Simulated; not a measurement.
# How long does RPA@PBE take for AlBSi?

AlBSi has 3 atoms, and is taken here as neutral and with spin multiplicity 1. A run at the RPA@PBE/cc-pVTZ level (98 basis functions) took 40 s, on 1 thread of an AMD EPYC 7R13 (Zen 3). Every run below took under five minutes.

Neighbour distances: Al–Si 2.51 Å, B–Si 1.84 Å. Single points, computed with an electronic-structure code. Settings: cc-pVTZ (98 functions); unrestricted. Hardware for each run: 1 thread of an AMD EPYC 7R13 (Zen 3).

| Method | Energy (hartree) | Correlation energy (hartree) | Wall time | Notes |
| --- | --- | --- | --- | --- |
| BLYP | −556.58695 | – | 29 s |  |
| PBE | −556.26445 | – | 32 s |  |
| r²SCAN | −556.51214 | – | 66 s |  |
| HF | −555.37720 | – | 19 s |  |
| B3LYP | −556.62200 | – | 27 s |  |
| PBE0 | −556.30845 | – | 28 s |  |
| ωB97M-V | −556.52732 | – | 66 s |  |
| B2PLYP | −556.31377 | – | 27 s | 11 frozen orbitals |
| RPA@PBE | −555.77137 | −0.44822 | 40 s | 11 frozen orbitals |

No ratio to PBE is drawn for the higher levels, because of searches for a lower state. ⟨S²⟩ of the unrestricted determinant reaches 1.70, against 0.00 for a pure spin state.

The RPA@PBE run was launched with `dft run in.yaml --threads 1 --pin off --events-out ev --progress --plain --max-ram 2816MiB --backend cpu`.

Each time is the wall time of a single run on a shared host, where other jobs can slow it. The times of the program are those of a development build of December 2026. Unless noted, its times include a search for a lower state from other starts. Results belong to these settings; their convergence is not shown here.
